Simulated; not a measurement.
# The cost of calculations on C2H5ClSi

C2H5ClSi has 9 atoms, and is taken here with a charge of −1 and with spin multiplicity 2. A run at the MP2/def2-SVP level (89 basis functions) finished in 8.1 s, on 1 thread of an Intel Xeon Platinum 8375C (Ice Lake).

Neighbour distances include: C–Cl 1.92 Å, Si–C 1.89 to 2.15 Å, C–C 1.47 Å, Si–H 1.52 to 1.57 Å. Single points, computed with an electronic-structure code. Settings: def2-SVP (89 functions); unrestricted. Each run used 1 thread of an Intel Xeon Platinum 8375C (Ice Lake).
- PBE: 2.9 s; energy −828.09592 hartree
- HF: 2.2 s; energy −826.67232 hartree
- B3LYP: 4.2 s; energy −828.57656 hartree
- ωB97M-V: 15 s; energy −828.44350 hartree
- MP2 (12 frozen orbitals): 8.1 s; energy −827.18871 hartree, correlation energy −0.51639 hartree

No ratio to PBE is drawn for B3LYP, ωB97M-V or MP2, because of searches for a lower state. A busy host probably lengthened the run of MP2.

The MP2 run was launched with `dft run job.yaml --threads 1 --pin off --max-ram 3480MiB --events-out events.jsonl --progress --plain --runs-dir runs`.

Times are wall-clock times, each measured once on a host shared with other jobs, which makes it rough. The program was a development build of December 2026, and later builds may differ in speed. Unless noted, its times include a search for a lower state from other starts. Results belong to these settings; their convergence is not shown here.
